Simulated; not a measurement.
# C2H7BrGaN at 2 levels of theory: results, times and hardware

C2H7BrGaN (SMILES [CH3][Ga]([NH2])[CH2]Br) has 12 atoms, and is taken here as neutral and with spin multiplicity 1. A run at the CCSD(T)/def2-SVP level (141 basis functions) finished in 82 s, on 2 threads of an AMD EPYC 7R43 (Zen 3). Every run below took under five minutes.

Neighbour distances include: C–Br 1.96 Å, Ga–N 1.81 Å, Ga–C 1.96 to 1.98 Å, N–H 1.01 Å. Single points, computed with an electronic-structure code. Hardware for each run: 2 threads of an AMD EPYC 7R43 (Zen 3).

| Method | Basis | Energy (hartree) | Correlation energy (hartree) | Wall time | Notes |
| --- | --- | --- | --- | --- | --- |
| MP2 | def2-TZVPP (287 functions) | −4631.08626 | −1.07877 | 21 s | 21 frozen orbitals |
| CCSD(T) | def2-SVP (141 functions) | −4630.25241 | −0.96624 | 82 s | 21 frozen orbitals |

No ratio is drawn from the two times, since the runs differ in settings.

The CCSD(T)/def2-SVP run was launched with `dft run input.yaml --threads 2 --pin off --max-ram 5220MiB --events-out events.jsonl --progress --plain --runs-dir runs`.

Times are wall-clock times, each measured once on a shared host, where other jobs can slow it. The program was a development build of December 2026, and later builds may differ in speed. Unless noted, its times include a search for a lower state from other starts. The results hold for the settings shown, and need not be converged.
